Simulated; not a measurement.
# What PBE and r²SCAN cost for SrZn2Se3

The system is a crystal of composition SrZn2Se3. A run at the r²SCAN level (6 atoms, 8×8×8 k mesh) needed 21 s, on 2 threads of an Arm Neoverse V2.

Cell: 6 atoms, space group I4/mmm, edges of 8.598 Å, angles of 151.9°, 151.9° and 40.1°, 23.43 Å³ per atom. Single points with forces and stress, run with an electronic-structure code. Settings: an 8×8×8 k mesh; no spin polarisation. Each one ran with 2 threads of an Arm Neoverse V2.
- PBE (plane waves to 420 eV with PAW; also bands on a path): 14 s; gap 0.04 eV, pressure 1.3 GPa, largest force 0.122 eV/Å
- r²SCAN (plane waves to 500 eV with PAW): 21 s; gap 0.56 eV, pressure 0.0 GPa, largest force 0.003 eV/Å

No cost ratio is given, since the runs differ in settings.

The r²SCAN run was launched with `dft run input.yaml --threads 2 --pin off --max-ram 3686MiB --backend cpu --events-out ev --progress --plain --runs-dir out`.

Each time is the wall time of a single run on a shared host, where other jobs can slow it. The times of the program are those of a development build of December 2026. Gaps are read on the k mesh, which can miss the band edges. Results belong to these settings; their convergence is not shown here.
